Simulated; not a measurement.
# ScTaN2 at 2 levels of theory: results, times and hardware

The system is a crystal of composition ScTaN2. A run at the r²SCAN level (4 atoms, 12×12×8 k mesh) took 17 s, on 1 thread of an Arm Neoverse V2. Every run below took under five minutes.

Starting cell: 4 atoms, space group C2/m, edges of 3.278, 3.278 and 6.781 Å, angles of 99°, 99° and 63.5°, 16.03 Å³ per atom. Relaxation of cell and atoms, computed with an electronic-structure code. Settings: plane waves to 420 eV with PAW; a 6×6×4 k mesh; no spin polarisation. PBE took 70 s on 1 thread of an Arm Neoverse V2. Result: relaxed volume 10.88 Å³/atom, no gap.

Another cell: 4 atoms, space group P4/mmm, edges of 3.143, 3.143 and 4.407 Å, angles of 90°, 10.89 Å³ per atom. Single point with forces and stress, run with an electronic-structure code. Settings: plane waves to 500 eV with PAW; a 12×12×8 k mesh; no spin polarisation. r²SCAN took 17 s on 1 thread of an Arm Neoverse V2. Result: no gap, pressure −3.2 GPa.

The r²SCAN run was launched with `dft run input.yaml --threads 1 --pin off --max-ram 2560MiB --backend cpu --events-out ev --progress --plain --runs-dir out`.

Each time is the wall time of a single run on a shared host, where other jobs can slow it. The program was a development build of December 2026, and later builds may differ in speed. The results hold for the settings shown, and need not be converged.
